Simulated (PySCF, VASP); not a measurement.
# Timings for SiH3F: G₀W₀@PBE0 and more

The system is SiH3F in a periodic box. A run at the G₀W₀@PBE0 level (5 atoms, 1×1×1 k mesh) needed 9.2 s in PySCF, on 2 threads of an Arm Neoverse V2, building on an earlier run.

Cell: 5 atoms, edges of 12.000 Å, angles of 90°. Single points, computed with PySCF 2.14.0. Settings: Gaussian basis cc-pvdz (all-electron); a 1×1×1 k mesh; no spin polarisation; integrals read from an earlier run. Each run used 2 threads of an Arm Neoverse V2.
- RPA@PBE (6 frozen bands; time includes a second solve with a finite-size correction): 16 s; correlation energy −2.652 eV/atom
- G₀W₀@PBE0 (6 frozen bands): 9.2 s; gap 15.02 eV

No cost ratio is given, because of a start from an earlier run. The 15.02 eV of G₀W₀@PBE0 is a quasiparticle gap; its starting point has 9.99 eV.

The starting cell is the same as above. Relaxation of the atoms, run with VASP 6.6.1. Settings: plane waves to 640 eV with PAW (F, H, Si); a 1×1×1 k mesh; no spin polarisation. RPBE result: gap 7.08 eV.

The G₀W₀@PBE0 run was launched with `OMP_NUM_THREADS=2 python -u run.py > log`.

Each time is the wall time of a single run on a host shared with other jobs, which makes it rough. Gaps lie between the cell's highest filled and lowest empty level on the k mesh. Results belong to these settings; their convergence is not shown here.
